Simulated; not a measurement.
# Timings for CH7MgNSn: HF and r²SCAN

CH7MgNSn has 11 atoms, and is taken here as neutral and with spin multiplicity 1. A run at the r²SCAN-D4/def2-SVP level (107 basis functions) needed 2.5 s, on 2 threads of an Arm Neoverse V1.

Neighbour distances include: Mg–Sn 2.93 Å, Sn–N 2.22 Å, Mg–N 2.09 Å, C–N 1.45 Å. Single points, run with an electronic-structure code. Each run used 2 threads of an Arm Neoverse V1.

| Method | Basis | Energy (hartree) | Wall time | Notes |
| --- | --- | --- | --- | --- |
| r²SCAN-D4 | def2-SVP (107 functions) | −511.28555 | 2.5 s | no search from other starts; core potential |
| HF | STO-3G (53 functions) | −6255.61518 | 0.44 s |  |

No ratio is drawn from the two times, since the runs differ in settings.

The r²SCAN-D4/def2-SVP run was launched with `dft run input.yaml --threads 2 --pin off --max-ram 4350MiB --events-out events.jsonl --progress --plain --runs-dir runs`.

Each time is the wall time of a single run on a host shared with other jobs, which makes it rough. The times of the program are those of a development build of December 2026. Unless noted, its times include a search for a lower state from other starts. Results belong to these settings; their convergence is not shown here.
